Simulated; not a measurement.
# What PBE and PBE0 cost for InHO2

InHO2 has 4 atoms, and is taken here as neutral and with spin multiplicity 3, which need not be its ground state. A run at the PBE0-D4/def2-TZVP level (118 basis functions) took 7.0 s, on 2 threads of an Arm Neoverse V2. Every run below took under a minute.

Neighbour distances: In–O 2.11 to 2.49 Å, O–O 1.46 Å, O–H 0.96 Å. Single points, computed with an electronic-structure code. Settings: def2-TZVP (118 functions); unrestricted; no search from other starts; core potential. Each one ran with 2 threads of an Arm Neoverse V2.

| Method | Energy (hartree) | Wall time | Notes |
| --- | --- | --- | --- |
| PBE-D4 | −340.93804 | 4.1 s | started from an earlier run |
| r²SCAN-D4 | −341.07452 | 12 s | started from an earlier run |
| PBE0-D4 | −340.91261 | 7.0 s |  |

No ratio to PBE-D4 is drawn for r²SCAN-D4 or PBE0-D4, because of different settings or a start from an earlier run.

The PBE0-D4 run was launched with `dft run in.yaml --threads 2 --pin off --events-out ev --progress --plain --max-ram 4352MiB`.

Each time is the wall time of a single run on a shared host, where other jobs can slow it. The times of the program are those of a development build of December 2026. Results belong to these settings; their convergence is not shown here.
